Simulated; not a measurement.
# Timings for AlSiAsH4: LDA, CCSD(T) and more

AlSiAsH4 (SMILES [AlH]1[SiH2][AsH]1) has 7 atoms, and is taken here as neutral and with spin multiplicity 1. A run at the CCSD(T)/def2-TZVPP level (188 basis functions) finished in 30 s, on 2 threads of an Intel Xeon Platinum 8488C (Sapphire Rapids).

Neighbour distances include: Si–As 2.44 Å, Al–As 2.40 Å, Al–Si 2.34 Å, As–H 1.57 Å. Single points, computed with an electronic-structure code. Each one ran with 2 threads of an Intel Xeon Platinum 8488C (Sapphire Rapids).

| Method | Basis | Energy (hartree) | Correlation energy (hartree) | HOMO–LUMO gap (eV) | Dipole (D) | Wall time | Notes |
| --- | --- | --- | --- | --- | --- | --- | --- |
| LDA | def2-TZVPP (188 functions) | −2764.67467 | – | 2.48 | – | 1.1 s |  |
| revPBE-D4 | def2-TZVPP (188 functions) | −2769.92790 | – | 2.62 | – | 1.6 s |  |
| B97M-V | def2-TZVPP (188 functions) | −2769.65846 | – | 2.92 | – | 6.0 s |  |
| r²SCAN-D4 | def2-TZVPP (188 functions) | −2770.13768 | – | 2.97 | 1.29 | 3.4 s | also forces |
| HF | def2-SVPD (118 functions) | −2766.90788 | – | – | – | 0.65 s |  |
| BHLYP-D4 | def2-TZVPP (188 functions) | −2770.18594 | – | 5.77 | – | 2.7 s |  |
| HSE06-D4 | def2-TZVPP (188 functions) | −2769.68489 | – | 3.45 | – | 2.9 s |  |
| PBE0-D4 | def2-TZVPP (188 functions) | −2769.69633 | – | 4.20 | – | 2.3 s |  |
| PBE-QIDH | def2-TZVPP (188 functions) | −2769.18963 | – | – | – | 4.3 s | 19 frozen orbitals |
| MP2 | def2-QZVPP (349 functions) | −2768.19634 | −0.76725 | – | – | 16 s | 19 frozen orbitals |
| RPA@PBE | def2-TZVPP (188 functions) | −2768.12936 | −0.81307 | – | – | 3.3 s | 19 frozen orbitals |
| CCSD(T) | def2-TZVPP (188 functions) | −2767.89429 | −0.52550 | – | – | 30 s | 19 frozen orbitals |

On like hardware and at like settings, PBE-QIDH/def2-TZVPP took about 4.1 times as long as LDA/def2-TZVPP, RPA@PBE/def2-TZVPP about 3.1 times and CCSD(T)/def2-TZVPP about 29 times. No ratio to LDA/def2-TZVPP is drawn for r²SCAN-D4/def2-TZVPP or MP2/def2-QZVPP, since the runs differ in settings.

The CCSD(T)/def2-TZVPP run was launched with `dft run in.yaml --threads 2 --pin off --events-out ev --progress --plain --max-ram 4352MiB`.

Each time is the wall time of a single run on a shared host, where other jobs can slow it. The times of the program are those of a development build of December 2026. Unless noted, its times include a search for a lower state from other starts. Results belong to these settings; their convergence is not shown here.
